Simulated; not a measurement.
# How long does r²SCAN take for W2Si?

The system is a crystal of composition W2Si. A run at the r²SCAN level (6 atoms, 8×8×8 k mesh) needed 25 s, on 1 thread of an Arm Neoverse V1. Every run below took under five minutes.

Cell: 6 atoms, space group I4/mcm, edges of 4.892 Å, angles of 104.7°, 104.7° and 119.6°, 14.67 Å³ per atom. Single points with forces and stress, run with an electronic-structure code. Settings: an 8×8×8 k mesh; no spin polarisation. Each run used 1 thread of an Arm Neoverse V1.

| Method | Basis | Gap (eV) | Pressure (GPa) | Largest force (eV/Å) | Wall time | Notes |
| --- | --- | --- | --- | --- | --- | --- |
| PBE | PAW, 420 eV | none | 0.0 | 0.000 | 99 s | also bands on a path, DOS, Bader charges, populations and fields on a grid |
| r²SCAN | PAW, 500 eV | none | −5.0 | 0.020 | 25 s |  |

No cost ratio is given, since the runs differ in settings.

Starting cell: 12 atoms, space group I4/mcm, edges of 4.898, 5.943 and 5.943 Å, angles of 90°, 14.41 Å³ per atom. Relaxation of cell and atoms, run with an electronic-structure code. Settings: plane waves to 500 eV with PAW; an 8×6×6 k mesh; no spin polarisation. r²SCAN took 2.8 min on 2 threads of an Intel Xeon Platinum 8259CL (Cascade Lake). Result: relaxed volume 14.41 Å³/atom, no gap.

The r²SCAN (single point) run was launched with `dft run input.yaml --threads 1 --pin off --max-ram 2560MiB --backend cpu --events-out ev --progress --plain --runs-dir out`.

Each time is the wall time of a single run on a shared host, where other jobs can slow it. The program was a development build of December 2026, and later builds may differ in speed. Results belong to these settings; their convergence is not shown here.
